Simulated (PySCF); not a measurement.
# What OLYP and PBE0 cost for C8H10

C8H10 (SMILES C=C1CC(C#CC)C1) has 18 atoms, and is taken here as neutral and with spin multiplicity 1. An NMR calculation at the PBE0/pcSseg-1 level (186 basis functions) finished in 24 s in PySCF, on 1 thread of an Intel Xeon Platinum 8488C (Sapphire Rapids).

Neighbour distances: C–C 1.20 to 1.55 Å, C–H 1.08 to 1.09 Å. NMR calculations with field gradients, run with PySCF 2.14.0 (with in-house routines). Settings: pcSseg-1 (186 functions); density fitting. Each one ran with 1 thread of an Intel Xeon Platinum 8488C (Sapphire Rapids).
- OLYP: 41 s; mean C shielding 116.5 ppm, mean H shielding 28.58 ppm, HOMO–LUMO gap 5.14 eV
- PBE0: 24 s; mean C shielding 118.0 ppm, mean H shielding 28.59 ppm, HOMO–LUMO gap 7.35 eV

No ratio is drawn from the two times, since the runs differ in settings.

Each time is the wall time of a single run on a shared host, where other jobs can slow it. Results belong to these settings; their convergence is not shown here.
